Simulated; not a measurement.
Timings for CHBGa: r²SCAN, CCSD(T) and more

CHBGa (SMILES [B]=[CH][Ga]) has 4 atoms, and is taken here as neutral and with spin multiplicity 2. A run at the CCSD(T)/def2-TZVP level (116 basis functions) finished in 48 s, on 1 thread of an Arm Neoverse V2.

Neighbour distances: Ga–C 2.11 Å, B–C 1.37 Å, C–H 1.09 Å. Single points, run with an electronic-structure code. Settings: unrestricted. Hardware for each run: 1 thread of an Arm Neoverse V2.

Method     Basis                    Energy (hartree)  Wall time  Notes
r²SCAN-D4  def2-SVP (65 functions)  −1987.92363       2.9 s      no search from other starts
HF         STO-3G (29 functions)    −1963.17008       3.3 s

No ratio is drawn from the two times, since the runs differ in settings. ⟨S²⟩ of the unrestricted determinant reaches 1.94, against 0.75 for a pure spin state.

Another geometry was used too. Neighbour distances: Ga–C 2.03 Å, B–C 1.37 Å, C–H 1.09 Å. Single point, computed with an electronic-structure code. Settings: def2-TZVP (116 functions); unrestricted. CCSD(T) (11 frozen orbitals) took 48 s on 1 thread of an Arm Neoverse V2. Result: energy −1986.73848 hartree, correlation energy −0.45836 hartree.

⟨S²⟩ of the unrestricted determinant reaches 0.97, against 0.75 for a pure spin state.

The CCSD(T)/def2-TZVP run was launched with:
    dft run input.yaml --threads 1 --pin off --max-ram 2610MiB --events-out events.jsonl --progress --plain --runs-dir runs

Times are wall-clock times, each measured once on a host shared with other jobs, which makes it rough. The program was a development build of December 2026, and later builds may differ in speed. Unless noted, its times include a search for a lower state from other starts. The results hold for the settings shown, and need not be converged.
